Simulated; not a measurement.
# SnSi2H2 at 2 levels of theory: results, times and hardware

SnSi2H2 (SMILES [Si]1=[SiH][SnH+]1) has 5 atoms, and is taken here with a charge of +1 and with spin multiplicity 2. A run at the CCSD(T)/def2-SVP level (72 basis functions) finished in 21 s, on 1 thread of an Intel Xeon at 2.5 GHz (Skylake/Cascade Lake). Every run below took under a minute.

Neighbour distances: Sn–Si 2.50 to 2.51 Å, Si–Si 2.24 Å, Sn–H 1.70 Å, Si–H 1.49 Å. Single points, run with an electronic-structure code. Settings: unrestricted; core potential. Each one ran with 1 thread of an Intel Xeon at 2.5 GHz (Skylake/Cascade Lake).

| Method | Basis | Energy (hartree) | Correlation energy (hartree) | Wall time | Notes |
| --- | --- | --- | --- | --- | --- |
| MP2 | def2-TZVPP (162 functions) | −792.56925 | −0.50826 | 51 s | 14 frozen orbitals |
| CCSD(T) | def2-SVP (72 functions) | −792.16068 | −0.31188 | 21 s | 14 frozen orbitals |

No ratio is drawn from the two times, since the runs differ in settings.

The CCSD(T)/def2-SVP run was launched with `dft run input.yaml --threads 1 --pin off --max-ram 2610MiB --events-out events.jsonl --progress --plain --runs-dir runs`.

Times are wall-clock times, each measured once on a shared host, where other jobs can slow it. The program was a development build of December 2026, and later builds may differ in speed. Unless noted, its times include a search for a lower state from other starts. Results belong to these settings; their convergence is not shown here.
